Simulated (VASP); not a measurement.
# Cd: results and run times by method

The system is a crystal of composition Cd. A relaxation of cell and atoms at the r²SCAN level (1 atom, 9×9×9 k mesh) needed 43 s in VASP, with 1 MPI rank on an Intel Xeon.

Starting cell: 1 atom, space group Pm-3m, edges of 2.870 Å, angles of 90°, 23.64 Å³ per atom. Relaxations of cell and atoms, run with VASP 6.6.1. Settings: no spin polarisation.

| Method | Basis | k mesh | Relaxed volume (Å³/atom) | Gap (eV) | Wall time | Hardware |
| --- | --- | --- | --- | --- | --- | --- |
| PBE | PAW (Cd), 600 eV | 7×7×7 | 27.40 | none | 8.4 s | 1 MPI rank, Intel Xeon Platinum 8375C (Ice Lake) |
| PBEsol | PAW (Cd), 500 eV | 9×9×9 | 24.61 | none | 25 s | 1 MPI rank, AMD EPYC (Zen 3) |
| r²SCAN | PAW (Cd), 550 eV | 9×9×9 | 25.58 | none | 43 s | 1 MPI rank, Intel Xeon |

No ratio to PBE is drawn for r²SCAN, since the runs differ in hardware and settings. The time of r²SCAN includes a first relaxation with PBE, which took 6.6 s.

Each step of the r²SCAN run was launched with `mpirun -np 1 vasp_std > vasp.out`.

Each time is the wall time of a single run on a shared host, where other jobs can slow it. Results belong to these settings; their convergence is not shown here.
